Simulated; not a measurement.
CH5BO: results and run times by method

CH5BO has 8 atoms, and is taken here as neutral and with spin multiplicity 1. A run at the CCSD(T)/def2-TZVPP level (163 basis functions) took 22 s, on 2 threads of an Arm Neoverse V1.

Neighbour distances include: B–O 1.62 Å, B–C 1.41 Å, O–H 0.97 Å, C–H 1.08 to 1.09 Å. Single points, run with an electronic-structure code. Each one ran with 2 threads of an Arm Neoverse V1.

Method     Basis                       Energy (hartree)  Correlation energy (hartree)  HOMO–LUMO gap (eV)  Wall time  Notes
BLYP-D4    def2-TZVPP (163 functions)  −141.15047        –                             –                   1.5 s
PBE-D4     def2-TZVPP (163 functions)  −141.01279        –                             –                   1.4 s
B97M-V     def2-TZVPP (163 functions)  −141.18068        –                             –                   5.5 s
r²SCAN-D4  def2-TZVPP (163 functions)  −141.11100        –                             –                   2.9 s
B3LYP-D4   def2-TZVPP (163 functions)  −141.21089        –                             –                   1.9 s
PBE0-D4    def2-TZVPP (163 functions)  −141.02552        –                             4.92                1.6 s
ωB97M-V    def2-TZVPP (163 functions)  −141.12737        –                             –                   6.0 s
B2PLYP     def2-TZVPP (163 functions)  −141.07764        –                             –                   2.9 s      3 frozen orbitals
MP2        def2-QZVPP (321 functions)  −140.90366        −0.57171                      –                   11 s       3 frozen orbitals
RPA@PBE    def2-TZVPP (163 functions)  −141.17603        −0.87917                      –                   3.5 s      3 frozen orbitals
CCSD(T)    def2-TZVPP (163 functions)  −140.90691        −0.58191                      –                   22 s       3 frozen orbitals

With matching settings and hardware, B2PLYP/def2-TZVPP took about 2.1 times as long as PBE-D4/def2-TZVPP, RPA@PBE/def2-TZVPP about 2.5 times and CCSD(T)/def2-TZVPP about 15 times. No ratio to PBE-D4/def2-TZVPP is drawn for MP2/def2-QZVPP, since the runs differ in settings.

The CCSD(T)/def2-TZVPP run was launched with:
    dft run in.yaml --threads 2 --pin off --events-out ev --progress --plain --max-ram 4352MiB

Times are wall-clock times, each measured once on a shared host, where other jobs can slow it. The times of the program are those of a development build of December 2026. Unless noted, its times include a search for a lower state from other starts. Results belong to these settings; their convergence is not shown here.
